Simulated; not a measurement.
# CH3AlBN: results and run times by method

CH3AlBN has 7 atoms, and is taken here as neutral and with spin multiplicity 1. A run at the CCSD(T)/def2-TZVPP level (177 basis functions) took 29 s, on 2 threads of an Arm Neoverse V2. Every run below took under a minute.

Neighbour distances include: Al–B 2.19 Å, C–N 1.44 Å, B–N 1.35 Å, B–C 1.61 Å. Single points, computed with an electronic-structure code. Settings: def2-TZVPP (177 functions). Hardware for each run: 2 threads of an Arm Neoverse V2.
- PBE-D4: 1.9 s; energy −361.62826 hartree
- r²SCAN-D4: 3.8 s; energy −361.80964 hartree
- B3LYP-D4: 2.5 s; energy −361.95316 hartree
- PBE0-D4: 2.5 s; energy −361.65897 hartree, HOMO–LUMO gap 3.25 eV
- ωB97M-V: 8.0 s; energy −361.85388 hartree
- CCSD(T) (8 frozen orbitals): 29 s; energy −361.21410 hartree, correlation energy −0.57530 hartree

With matching settings and hardware, r²SCAN-D4 took about 2.0 times as long as PBE-D4, ωB97M-V about 4.3 times and CCSD(T) about 15 times.

The CCSD(T) run was launched with `dft run in.yaml --threads 2 --pin off --events-out ev --progress --plain --max-ram 4352MiB`.

Times are wall-clock times, each measured once on a host shared with other jobs, which makes it rough. The times of the program are those of a development build of December 2026. Unless noted, its times include a search for a lower state from other starts. Results belong to these settings; their convergence is not shown here.
